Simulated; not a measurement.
# As2H3: results and run times by method

As2H3 has 5 atoms, and is taken here with a charge of +1 and with spin multiplicity 3, which need not be its ground state. A run at the CCSDTQ/STO-3G level (39 basis functions) finished in 99 s, on 1 thread of an Arm Neoverse V2. Every run below took under five minutes.

Neighbour distances: As–As 2.42 Å, As–H 1.52 to 1.53 Å. Single points, run with an electronic-structure code. Each one ran with 1 thread of an Arm Neoverse V2.

| Method | Basis | Energy (hartree) | Correlation energy (hartree) | Wall time | Notes |
| --- | --- | --- | --- | --- | --- |
| PBE | cc-pVDZ (69 functions) | −4472.45393 | – | 2.6 s | unrestricted |
| r²SCAN | cc-pVDZ (69 functions) | −4473.10733 | – | 6.5 s | unrestricted |
| HF | cc-pVDZ (69 functions) | −4469.76790 | – | 2.9 s | unrestricted |
| B3LYP | cc-pVDZ (69 functions) | −4473.21571 | – | 4.5 s | unrestricted |
| PBE0 | cc-pVDZ (69 functions) | −4472.58504 | – | 4.2 s | unrestricted |
| ωB97M-V | cc-pVDZ (69 functions) | −4472.86672 | – | 22 s | unrestricted |
| PBE-QIDH | cc-pVDZ (69 functions) | −4471.81935 | – | 5.5 s | 28 frozen orbitals; unrestricted |
| RPA@PBE | cc-pVDZ (69 functions) | −4470.10012 | −0.37115 | 3.3 s | 28 frozen orbitals; unrestricted |
| SC-NEVPT2(2,4) | cc-pVDZ (69 functions) | −4469.94611 | – | 11 s | frozen core; restricted open-shell; also forces |
| CCSD(T) | cc-pVDZ (69 functions) | −4469.99511 | −0.22721 | 9.5 s | 28 frozen orbitals; unrestricted |
| CCSDT(Q) | cc-pVDZ (69 functions) | −4469.99683 | −0.22892 | 76 s | 28 frozen orbitals; unrestricted |
| CCSDTQ | STO-3G (39 functions) | −4420.17446 | −0.08480 | 99 s | 28 frozen orbitals; unrestricted; also forces |

No ratio to PBE/cc-pVDZ is drawn for the higher levels, because of different settings or searches for a lower state. CCSDT(Q)/cc-pVDZ lies 1.72 millihartree below CCSD(T)/cc-pVDZ.

The CCSDTQ/STO-3G run was launched with `dft run in.yaml --threads 1 --pin off --events-out ev --progress --plain --max-ram 2393MiB`.

Each time is the wall time of a single run on a host shared with other jobs, which makes it rough. The program was a development build of December 2026, and later builds may differ in speed. Unless noted, its times include a search for a lower state from other starts. Results belong to these settings; their convergence is not shown here.
